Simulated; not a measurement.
# How long does CCSD(T) take for CH3LiOSi?

CH3LiOSi has 7 atoms, and is taken here as neutral and with spin multiplicity 1. A run at the CCSD(T)/def2-TZVPP level (165 basis functions) finished in 23 s, on 2 threads of an Arm Neoverse V2.

Neighbour distances include: Si–O 1.57 Å, Si–C 1.73 Å, Li–Si 2.33 Å, Li–O 1.79 Å. Single points, run with an electronic-structure code. Settings: def2-TZVPP (165 functions). Hardware for each run: 2 threads of an Arm Neoverse V2.
- PBE-D4: 1.6 s; energy −411.94791 hartree
- r²SCAN-D4: 3.2 s; energy −412.15996 hartree
- B3LYP-D4: 2.1 s; energy −412.28917 hartree
- PBE0-D4: 1.8 s; energy −411.97930 hartree, HOMO–LUMO gap 4.99 eV
- ωB97M-V: 7.0 s; energy −412.18096 hartree
- CCSD(T) (7 frozen orbitals): 23 s; energy −411.57011 hartree, correlation energy −0.61700 hartree

On like hardware and at like settings, r²SCAN-D4 took about 2.0 times as long as PBE-D4, ωB97M-V about 4.5 times and CCSD(T) about 15 times.

The CCSD(T) run was launched with `dft run in.yaml --threads 2 --pin off --events-out ev --progress --plain --max-ram 4352MiB`.

Each time is the wall time of a single run on a host shared with other jobs, which makes it rough. The program was a development build of December 2026, and later builds may differ in speed. Unless noted, its times include a search for a lower state from other starts. Results belong to these settings; their convergence is not shown here.
